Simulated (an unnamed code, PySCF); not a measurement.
The cost of calculations on C6H7NSi

C6H7NSi (SMILES C#CC1([SiH3])CC1C#N) has 15 atoms, and is taken here as neutral and with spin multiplicity 1.

Neighbour distances include: Si–C 1.90 Å, C–N 1.15 Å, C–C 1.20 to 1.53 Å, Si–H 1.46 to 1.47 Å. Single points, computed with the unnamed code. Each run used 4 threads of an AMD EPYC 9R45 (Zen 5).

Method     Basis                     Energy (hartree)  Wall time  Notes
r²SCAN-D4  def2-SVP (151 functions)  −576.46421        0.70 s     no search from other starts
HF         STO-3G (51 functions)     −567.71790        0.12 s

No cost ratio is given, since the runs differ in settings.

Neighbour distances include: Si–C 1.90 Å, C–N 1.15 Å, C–C 1.20 to 1.53 Å, Si–H 1.46 to 1.47 Å. TDDFT calculation with polarisability and fields on a grid, run with PySCF 2.14.0 (with in-house routines). Settings: def2-SVPD (220 functions); density fitting; PBE0 (6 singlets and 2 triplets). Result: lowest singlet excitation 6.19 eV, HOMO–LUMO gap 7.66 eV.

The r²SCAN-D4/def2-SVP run was launched with:
    dft run input.yaml --threads 4 --pin off --max-ram 7830MiB --events-out events.jsonl --progress --plain --runs-dir runs

Times are wall-clock times, each measured once on a host shared with other jobs, which makes it rough. The unnamed code was a development build of December 2026, and later builds may differ in speed. Unless noted, its times include a search for a lower state from other starts. Results belong to these settings; their convergence is not shown here.
